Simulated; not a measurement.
# Timings for NaAlSe2: PBE, HSE06 and more

The system is a crystal of composition NaAlSe2. A run at the HSE06 level (4 atoms, 4×4×4 k mesh) took 49 s, on 4 threads of an Arm Neoverse N1.

Cell: 4 atoms, space group R3m, edges of 7.926 Å, angles of 29.7°, 27.04 Å³ per atom. Single points with forces and stress, run with an electronic-structure code. Settings: no spin polarisation.
- PBE (plane waves to 420 eV with PAW; 8×8×8 mesh; also bands on a path and fields on a grid): 11 s on 2 threads of an Intel Xeon Platinum 8375C (Ice Lake); gap 0.09 eV, pressure 1.3 GPa, largest force 0.213 eV/Å
- r²SCAN (plane waves to 500 eV with PAW; 6×6×6 mesh): 12 s on 4 threads of an Arm Neoverse N1; gap 0.54 eV, pressure 0.0 GPa, largest force 0.004 eV/Å
- HSE06 (plane waves to 420 eV with PAW; 4×4×4 mesh): 49 s on 4 threads of an Arm Neoverse N1; gap 0.93 eV, pressure 0.2 GPa, largest force 0.051 eV/Å

No ratio to PBE is drawn for r²SCAN or HSE06, since the runs differ in hardware and settings.

The starting cell is the same as above. Relaxation of cell and atoms, run with an electronic-structure code. Settings: plane waves to 420 eV with PAW; a 4×4×4 k mesh; no spin polarisation. HSE06 took 3.4 min on 2 threads of an Intel Xeon Platinum 8375C (Ice Lake). Result: relaxed volume 27.27 Å³/atom, gap 0.91 eV.

Starting cell: 4 atoms, space group R3m, edges of 8.003 Å, angles of 29.7°, 27.93 Å³ per atom. Relaxations of cell and atoms, run with an electronic-structure code. Settings: a 6×6×6 k mesh; no spin polarisation. Hardware for each run: 2 threads of an Intel Xeon Platinum 8375C (Ice Lake).
- PBEsol (plane waves to 420 eV with PAW): 15 s; relaxed volume 26.86 Å³/atom, gap 0.01 eV
- r²SCAN (plane waves to 500 eV with PAW; also fields on a grid): 37 s; relaxed volume 27.04 Å³/atom, gap 0.54 eV

No cost ratio is given, since the runs differ in settings.

The HSE06 (single point) run was launched with `dft run input.yaml --threads 4 --pin off --max-ram 3686MiB --backend cpu --events-out ev --progress --plain --runs-dir out`.

Each time is the wall time of a single run on a host shared with other jobs, which makes it rough. The times of the program are those of a development build of December 2026. Gaps are read on the k mesh, which can miss the band edges. The results hold for the settings shown, and need not be converged.
